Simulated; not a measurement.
Timings for C3H9FGeSi: r²SCAN, CCSD(T) and more

C3H9FGeSi (SMILES F[SiH]1C[CH2][GeH2][CH2]1) has 15 atoms, and is taken here as neutral and with spin multiplicity 1. A run at the CCSD(T)/def2-SVP level (151 basis functions) needed 45 s, on 4 threads of an Arm Neoverse V1. Every run below took under a minute.

Neighbour distances include: Ge–C 1.99 to 2.00 Å, Si–F 1.65 Å, Si–C 1.88 to 1.89 Å, C–C 1.54 Å. Single points, run with an electronic-structure code. Each one ran with 4 threads of an Arm Neoverse V1.

Method   Basis                       Energy (hartree)  Correlation energy (hartree)  Wall time  Notes
MP2      def2-TZVPP (340 functions)  −2583.91189       −1.14991                      12 s       18 frozen orbitals
CCSD(T)  def2-SVP (151 functions)    −2583.15330       −1.01910                      45 s       18 frozen orbitals

No ratio is drawn from the two times, since the runs differ in settings.

Another geometry was used too. Neighbour distances include: Ge–C 1.98 to 1.99 Å, Si–F 1.62 Å, Si–C 1.90 Å, C–C 1.53 Å. Single point, run with an electronic-structure code. Settings: def2-SVP (151 functions); no search from other starts. r²SCAN-D4 took 2.7 s on 4 threads of an Arm Neoverse V1. Result: energy −2585.48458 hartree.

The CCSD(T)/def2-SVP run was launched with:
    dft run input.yaml --threads 4 --pin off --max-ram 7830MiB --events-out events.jsonl --progress --plain --runs-dir runs

Times are wall-clock times, each measured once on a host shared with other jobs, which makes it rough. The program was a development build of December 2026, and later builds may differ in speed. Unless noted, its times include a search for a lower state from other starts. The results hold for the settings shown, and need not be converged.
